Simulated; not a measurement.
# How long does CCSD(T) take for TaHO?

TaHO has 3 atoms, and is taken here with a charge of +1 and with spin multiplicity 2. A run at the CCSD(T)/def2-QZVPP level (168 basis functions) finished in 16 s, on one NVIDIA H100 GPU and 2 threads of an AMD EPYC 7R13 (Zen 3). Every run below took under five minutes.

Neighbour distances: Ta–O 1.70 Å, Ta–H 1.78 Å. Single points, run with an electronic-structure code. Settings: unrestricted; core potential.

| Method | Basis | Energy (hartree) | Correlation energy (hartree) | Wall time | Hardware | Notes |
| --- | --- | --- | --- | --- | --- | --- |
| PBE | def2-SVP (51 functions) | −132.40663 | – | 7.5 s | 1 thread, AMD EPYC |  |
| B97M-V | def2-SVP (51 functions) | −132.41723 | – | 26 s | 1 thread, AMD EPYC |  |
| r²SCAN | def2-SVP (51 functions) | −132.43566 | – | 25 s | 1 thread, AMD EPYC |  |
| HF | def2-SVP (51 functions) | −131.45421 | – | 4.7 s | 1 thread, AMD EPYC |  |
| B3LYP | def2-SVP (51 functions) | −132.46471 | – | 14 s | 1 thread, AMD EPYC |  |
| HSE06 | def2-SVP (51 functions) | −132.34231 | – | 15 s | 1 thread, AMD EPYC |  |
| ωB97M-V | def2-SVP (51 functions) | −132.32348 | – | 35 s | 1 thread, AMD EPYC |  |
| B2PLYP | def2-SVP (51 functions) | −132.20347 | – | 11 s | 1 thread, AMD EPYC | 5 frozen orbitals |
| RPA@PBE | def2-SVP (51 functions) | −131.90684 | −0.48978 | 11 s | 1 thread, AMD EPYC | 5 frozen orbitals |
| CCSD(T) | def2-SVP (51 functions) | −131.78496 | −0.33075 | 47 s | 1 thread, AMD EPYC | 5 frozen orbitals |
| CCSD(T) | def2-QZVPP (168 functions) | −131.99158 | −0.41524 | 16 s | 1 × NVIDIA H100 + 2 threads, AMD EPYC 7R13 (Zen 3) | 5 frozen orbitals |
| BCCD(T) | def2-SVP (51 functions) | −131.78671 | −0.33250 | 43 s | 1 thread, AMD EPYC | 5 frozen orbitals |
| CCSDT(Q) | def2-SVP (51 functions) | −131.78715 | −0.33294 | 2.8 min | 1 thread, AMD EPYC | 5 frozen orbitals |

No ratio to PBE/def2-SVP is drawn for the higher levels, because of different hardware or settings or searches for a lower state. CCSDT(Q)/def2-SVP lies 2.19 millihartree below CCSD(T)/def2-SVP.

The CCSD(T)/def2-QZVPP run was launched with `dft run in.yaml --threads 2 --pin off --events-out ev --progress --plain --max-ram 23808MiB --backend cuda --devices 0, --max-vram 18GiB`.

Times are wall-clock times, each measured once on a host shared with other jobs, which makes it rough. Other jobs may have used the GPU too. The times of the program are those of a development build of December 2026. Unless noted, its times include a search for a lower state from other starts. Results belong to these settings; their convergence is not shown here.
